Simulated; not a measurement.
# The cost of calculations on InGa2N3

The system is a crystal of composition InGa2N3. A relaxation of cell and atoms at the r²SCAN level (12 atoms, 6×6×6 k mesh) needed 9.7 min, on 2 threads of an Intel Xeon at 2.5 GHz (Skylake/Cascade Lake). Every run below took under ten minutes.

Starting cell: 12 atoms, space group Cmc2_1, edges of 5.777, 5.777 and 5.390 Å, angles of 90°, 90° and 60°, 12.98 Å³ per atom. Relaxations of cell and atoms, computed with an electronic-structure code. Settings: a 6×6×6 k mesh; no spin polarisation.
- PBE (plane waves to 420 eV with PAW; also fields on a grid): 2.4 min on 2 threads of an Arm Neoverse V1; relaxed volume 13.03 Å³/atom, gap 0.87 eV
- PBEsol (plane waves to 420 eV with PAW): 6.9 min on 2 threads of an Arm Neoverse N1; relaxed volume 12.58 Å³/atom, gap 1.00 eV
- r²SCAN (plane waves to 500 eV with PAW): 9.7 min on 2 threads of an Intel Xeon at 2.5 GHz (Skylake/Cascade Lake); relaxed volume 12.61 Å³/atom, gap 1.39 eV

No ratio to PBE is drawn for r²SCAN, since the runs differ in hardware and settings.

The r²SCAN run was launched with `dft run input.yaml --threads 2 --pin off --max-ram 5120MiB --backend cpu --events-out ev --progress --plain --runs-dir out`.

Each time is the wall time of a single run on a shared host, where other jobs can slow it. The program was a development build of December 2026, and later builds may differ in speed. Gaps are read on the k mesh, which can miss the band edges. The results hold for the settings shown, and need not be converged.
